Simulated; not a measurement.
What BLYP and CCSD(T) cost for C3H8GaS

C3H8GaS (SMILES C[CH](C)[Ga][SH]) has 13 atoms, and is taken here as neutral and with spin multiplicity 2. A run at the CCSD(T)/def2-TZVPP level (295 basis functions) needed 45 s, on one NVIDIA H100 GPU and 2 threads of an AMD EPYC 7R13 (Zen 3).

Neighbour distances include: Ga–S 2.25 Å, Ga–C 2.04 Å, C–C 1.52 Å, S–H 1.34 Å. Single points, computed with an electronic-structure code. Settings: unrestricted. Each run used one NVIDIA H100 GPU and 2 threads of an AMD EPYC 7R13 (Zen 3).

Method     Basis                       Energy (hartree)  Correlation energy (hartree)  Dipole (D)  Wall time  Notes
BLYP-D4    def2-TZVPP (295 functions)  −2442.26265       –                             –           2.7 s
revPBE-D4  def2-TZVPP (295 functions)  −2442.02832       –                             –           3.4 s
B97M-V     def2-TZVPP (295 functions)  −2441.77535       –                             –           5.5 s
r²SCAN-D4  def2-TZVPP (295 functions)  −2442.13567       –                             1.70        4.0 s      also forces
HSE06-D4   def2-TZVPP (295 functions)  −2441.69806       –                             –           3.5 s
PBE0-D4    def2-TZVPP (295 functions)  −2441.71406       –                             –           2.9 s
ωB97X-V    def2-TZVPP (295 functions)  −2441.96880       –                             –           6.5 s
PBE-QIDH   def2-TZVPP (295 functions)  −2441.26384       –                             –           6.0 s      17 frozen orbitals
MP2        def2-QZVPP (570 functions)  −2440.37777       −1.21068                      –           15 s       17 frozen orbitals
RPA@PBE    def2-TZVPP (295 functions)  −2440.56586       −1.52880                      –           12 s       17 frozen orbitals
CCSD(T)    def2-TZVPP (295 functions)  −2440.11623       −1.00566                      –           45 s       17 frozen orbitals

No ratio to BLYP-D4/def2-TZVPP is drawn for the higher levels, because of different settings or searches for a lower state.

The CCSD(T)/def2-TZVPP run was launched with:
    dft run in.yaml --threads 2 --pin off --events-out ev --progress --plain --max-ram 22528MiB --backend cuda --devices 0, --max-vram 18GiB

Times are wall-clock times, each measured once on a shared host, where other jobs can slow it. Other jobs may have used the GPU too. The times of the program are those of a development build of December 2026. Unless noted, its times include a search for a lower state from other starts. The results hold for the settings shown, and need not be converged.
